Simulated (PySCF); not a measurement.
# How long does CCSD(T) take for H2F?

H2F has 3 atoms, and is taken here as neutral and with spin multiplicity 2. A run at the CCSD(T)/aug-cc-pVTZ level (92 basis functions) took 27 s in PySCF, on 1 thread of an Intel Xeon Platinum 8375C (Ice Lake). Every run below took under a minute.

Neighbour distances: F–H 0.97 Å. Single points, run with PySCF 2.14.0 (with in-house routines). Settings: unrestricted.

| Method | Basis | Energy (hartree) | Correlation energy (hartree) | Dipole (D) | Wall time | Hardware | Notes |
| --- | --- | --- | --- | --- | --- | --- | --- |
| PBE-D3(BJ) | ma-def2-TZVP (47 functions) | −100.81928 | – | 0.15 | 0.40 s | 1 thread, Arm Neoverse V2 | density fitting |
| r²SCAN-D3(BJ) | ma-def2-TZVP (47 functions) | −100.87052 | – | 0.25 | 1.1 s | 1 thread, Arm Neoverse V2 | density fitting |
| HF | aug-cc-pVTZ (92 functions) | −100.46614 | – | 0.85 | 0.14 s | 1 thread, Intel Xeon Platinum 8375C (Ice Lake) | density fitting |
| B3LYP-D3(BJ) | ma-def2-TZVP (47 functions) | −100.91845 | – | 0.14 | 0.39 s | 1 thread, Arm Neoverse V2 | density fitting |
| HSE06 | ma-def2-TZVP (47 functions) | −100.82494 | – | 0.21 | 0.74 s | 1 thread, Arm Neoverse V2 | density fitting |
| PBE0-D3(BJ) | aug-cc-pVTZ (92 functions) | −100.82291 | – | 0.58 | 0.74 s | 1 thread, Arm Neoverse V2 | density fitting |
| MP2 | aug-cc-pVTZ (92 functions) | −100.75963 | −0.29346 | – | 1.0 s | 1 thread, Intel Xeon Platinum 8375C (Ice Lake) | 1 frozen orbital |
| CCSD(T) | aug-cc-pVTZ (92 functions) | −100.77160 | −0.30543 | – | 27 s | 1 thread, Intel Xeon Platinum 8375C (Ice Lake) | 1 frozen orbital |

No ratio to PBE-D3(BJ)/ma-def2-TZVP is drawn for the higher levels, because of different hardware or settings or a very short run. MP2/aug-cc-pVTZ gives 96 % of the correlation energy of CCSD(T)/aug-cc-pVTZ.

Each time is the wall time of a single run on a host shared with other jobs, which makes it rough. The results hold for the settings shown, and need not be converged.
